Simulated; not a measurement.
# As at 2 levels of theory: results, times and hardware

The system is a crystal of composition As. A relaxation of cell and atoms at the r²SCAN level (2 atoms, 6×6×6 k mesh) needed 11 s, on 1 thread of an Arm Neoverse V2. Every run below took under a minute.

Starting cell: 2 atoms, space group Fd-3m, edges of 3.991 Å, angles of 60°, 22.47 Å³ per atom. Relaxations of cell and atoms, run with an electronic-structure code. Settings: a 6×6×6 k mesh; no spin polarisation.

| Method | Basis | Relaxed volume (Å³/atom) | Gap (eV) | Wall time | Hardware |
| --- | --- | --- | --- | --- | --- |
| PBEsol | PAW, 420 eV | 27.42 | none | 7.2 s | 1 thread, Intel Xeon Platinum 8259CL (Cascade Lake) |
| r²SCAN | PAW, 500 eV | 28.07 | none | 11 s | 1 thread, Arm Neoverse V2 |

No ratio is drawn from the two times, since the runs differ in hardware and settings.

The r²SCAN run was launched with `dft run input.yaml --threads 1 --pin off --max-ram 2560MiB --backend cpu --events-out ev --progress --plain --runs-dir out`.

Times are wall-clock times, each measured once on a shared host, where other jobs can slow it. The program was a development build of December 2026, and later builds may differ in speed. The results hold for the settings shown, and need not be converged.
